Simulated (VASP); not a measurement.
# MgC6I2: results and run times by method

The system is an interface cell of composition MgC6I2. A run at the r²SCAN+rVV10 level (9 atoms, 9×9×1 k mesh) needed 58 min in VASP, with 1 MPI rank on an Intel Xeon.

Cell: 9 atoms, edges of 4.205, 4.205 and 21.600 Å, angles of 90°, 90° and 120°. Single points with forces and stress, computed with VASP 6.6.1. Settings: a 9×9×1 k mesh; no spin polarisation. Hardware for each run: 1 MPI rank on an Intel Xeon.
- PBEsol (plane waves to 520 eV with PAW (C, I, Mg)): 11 min; no gap, largest force 0.120 eV/Å
- r²SCAN+rVV10 (plane waves to 580 eV with PAW (C, I, Mg)): 58 min; gap 0.01 eV, largest force 0.016 eV/Å

No ratio is drawn from the two times, since the runs differ in settings. The time of r²SCAN+rVV10 includes a first step with PBE, which took 15 min.

Each step of the r²SCAN+rVV10 run was launched with `mpirun -np 1 vasp_std > vasp.out`.

Times are wall-clock times, each measured once on a shared host, where other jobs can slow it. Gaps lie between the cell's highest filled and lowest empty level on the k mesh. The results hold for the settings shown, and need not be converged.
